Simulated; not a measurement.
# C6H5F3 at 2 levels of theory: results, times and hardware

C6H5F3 (SMILES FC1=CC2(F)C(F)C2C1) has 14 atoms, and is taken here as neutral and with spin multiplicity 1. A run at the r²SCAN-D4/def2-SVP level (151 basis functions) needed 2.0 s, on 4 threads of an Arm Neoverse V1.

Neighbour distances: C–F 1.33 to 1.36 Å, C–C 1.33 to 1.52 Å, C–H 1.07 to 1.09 Å. Single points, run with an electronic-structure code. Hardware for each run: 4 threads of an Arm Neoverse V1.

| Method | Basis | Energy (hartree) | Wall time | Notes |
| --- | --- | --- | --- | --- |
| r²SCAN-D4 | def2-SVP (151 functions) | −530.43944 | 2.0 s | no search from other starts |
| HF | STO-3G (50 functions) | −521.39662 | 0.22 s |  |

No ratio is drawn from the two times, since the runs differ in settings.

The r²SCAN-D4/def2-SVP run was launched with `dft run input.yaml --threads 4 --pin off --max-ram 7830MiB --events-out events.jsonl --progress --plain --runs-dir runs`.

Each time is the wall time of a single run on a shared host, where other jobs can slow it. The program was a development build of December 2026, and later builds may differ in speed. Unless noted, its times include a search for a lower state from other starts. The results hold for the settings shown, and need not be converged.
